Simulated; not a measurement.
# Timings for C2H3AlSn: HF and r²SCAN

C2H3AlSn has 7 atoms, and is taken here as neutral and with spin multiplicity 1. A run at the r²SCAN-D4/def2-SVP level (87 basis functions) finished in 2.6 s, on 1 thread of an Intel Xeon Platinum 8259CL (Cascade Lake). Every run below took under ten seconds.

Neighbour distances include: Al–Sn 2.65 Å, Al–C 2.01 Å, C–C 1.22 Å, Sn–H 2.08 Å. No bond of normal length joins C2H2AlSn and H, which come within 2.10 Å. Single points, run with an electronic-structure code. Each one ran with 1 thread of an Intel Xeon Platinum 8259CL (Cascade Lake).

| Method | Basis | Energy (hartree) | Wall time | Notes |
| --- | --- | --- | --- | --- |
| r²SCAN-D4 | def2-SVP (87 functions) | −534.44257 | 2.6 s | no search from other starts; core potential |
| HF | STO-3G (49 functions) | −6278.52747 | 1.3 s |  |

No ratio is drawn from the two times, since the runs differ in settings.

The r²SCAN-D4/def2-SVP run was launched with `dft run input.yaml --threads 1 --pin off --max-ram 2610MiB --events-out events.jsonl --progress --plain --runs-dir runs`.

Times are wall-clock times, each measured once on a shared host, where other jobs can slow it. The program was a development build of December 2026, and later builds may differ in speed. Unless noted, its times include a search for a lower state from other starts. Results belong to these settings; their convergence is not shown here.
